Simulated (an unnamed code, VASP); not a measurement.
# What r²SCAN cost for Hf4Ti4C4N4

The system is an interface cell of composition Hf4Ti4C4N4. A relaxation of the atoms and part of the cell at the r²SCAN level (16 atoms, 12×12×2 k mesh) took 31 min in the unnamed code, on 2 threads of an Arm Neoverse V1.

Starting cell: 16 atoms, edges of 3.060, 3.060 and 25.195 Å, angles of 90°, 60.9° and 120°. Relaxation of the atoms and part of the cell, run with the unnamed code. Further output: populations and fields on a grid. Settings: plane waves to 500 eV with PAW; a 12×12×2 k mesh; no spin polarisation. r²SCAN took 31 min on 2 threads of an Arm Neoverse V1. Result: no gap.

Another structure of this composition: 16 atoms, edges of 3.183, 3.183 and 24.856 Å, angles of 90°, 59.2° and 120°. Single point with forces and stress, run with VASP 6.6.1. Settings: plane waves to 520 eV with PAW (C, Hf_pv, N, Ti_sv); a 12×12×2 k mesh; no spin polarisation; PBEsol. Result: no gap, largest force 0.121 eV/Å.

The r²SCAN run was launched with `dft run input.yaml --threads 2 --pin off --max-ram 5120MiB --backend cpu --events-out ev --progress --plain --runs-dir out`.

Each time is the wall time of a single run on a shared host, where other jobs can slow it. The times of the unnamed code are those of a development build of December 2026. Results belong to these settings; their convergence is not shown here.
